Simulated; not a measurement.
# How long does r²SCAN take for NaWO4?

The system is a crystal of composition NaWO4. A run at the r²SCAN level (12 atoms, 10×10×10 k mesh) finished in 66 s, on 4 threads of an Intel Xeon at 2.7 GHz. Every run below took under five minutes.

Cell: 12 atoms, space group I4_1/a, edges of 6.825 Å, angles of 133.1°, 133.1° and 68.4°, 13.85 Å³ per atom. Single points with forces, stress and bands on a path, computed with an electronic-structure code. Settings: a 10×10×10 k mesh; no spin polarisation. Hardware for each run: 4 threads of an Intel Xeon at 2.7 GHz.

| Method | Basis | Gap (eV) | Pressure (GPa) | Largest force (eV/Å) | Wall time | Notes |
| --- | --- | --- | --- | --- | --- | --- |
| PBE+U | PAW, 420 eV | none | 0.0 | 0.002 | 46 s | U = 6.2 eV on W |
| r²SCAN | PAW, 500 eV | none | −5.4 | 0.611 | 66 s |  |

No ratio is drawn from the two times, since the runs differ in settings.

The r²SCAN run was launched with `dft run input.yaml --threads 4 --pin off --max-ram 10240MiB --backend cpu --events-out ev --progress --plain --runs-dir out`.

Times are wall-clock times, each measured once on a host shared with other jobs, which makes it rough. The program was a development build of December 2026, and later builds may differ in speed. Results belong to these settings; their convergence is not shown here.
